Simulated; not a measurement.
C5H6O3 at 5 levels of theory: results, times and hardware

C5H6O3 (SMILES C=CC1COC(=O)O1) has 14 atoms, and is taken here as neutral and with spin multiplicity 1. A run at the CCSD(T)/def2-SVP level (142 basis functions) finished in 36 s, on 4 threads of an Arm Neoverse V1. Every run below took under five minutes.

Neighbour distances at the start: C–O 1.20 to 1.44 Å, C–C 1.34 to 1.56 Å, C–H 1.10 to 1.11 Å. Geometry optimisations, run with an electronic-structure code.

Method   Basis                      Energy (hartree)  Dipole (D)  Wall time  Hardware
PBE-D4   def2-SVP (142 functions)   −419.02448        5.18        20 s       4 threads, Intel Xeon 6975P-C (Granite Rapids)
HF       6-31G* (132 functions)     −417.41591        6.23        18 s       4 threads, Intel Xeon 6975P-C (Granite Rapids)
PBE0-D4  def2-TZVP (284 functions)  −419.51054        5.57        1.7 min    4 threads, AMD EPYC 7R13 (Zen 3)

No ratio to PBE-D4/def2-SVP is drawn for PBE0-D4/def2-TZVP, since the runs differ in hardware and settings.

Another geometry was used too. Neighbour distances: C–O 1.19 to 1.43 Å, C–C 1.33 to 1.55 Å, C–H 1.09 to 1.10 Å. Single points, computed with an electronic-structure code. Each run used 4 threads of an Arm Neoverse V1.

Method   Basis                       Energy (hartree)  Correlation energy (hartree)  Wall time  Notes
MP2      def2-TZVPP (332 functions)  −419.06698        −1.48505                      9.3 s      8 frozen orbitals
CCSD(T)  def2-SVP (142 functions)    −418.37578        −1.28363                      36 s       8 frozen orbitals

No ratio is drawn from the two times, since the runs differ in settings.

The CCSD(T)/def2-SVP run was launched with:
    dft run input.yaml --threads 4 --pin off --max-ram 7830MiB --events-out events.jsonl --progress --plain --runs-dir runs

Times are wall-clock times, each measured once on a shared host, where other jobs can slow it. The program was a development build of December 2026, and later builds may differ in speed. Unless noted, its times include a search for a lower state from other starts. Results belong to these settings; their convergence is not shown here.
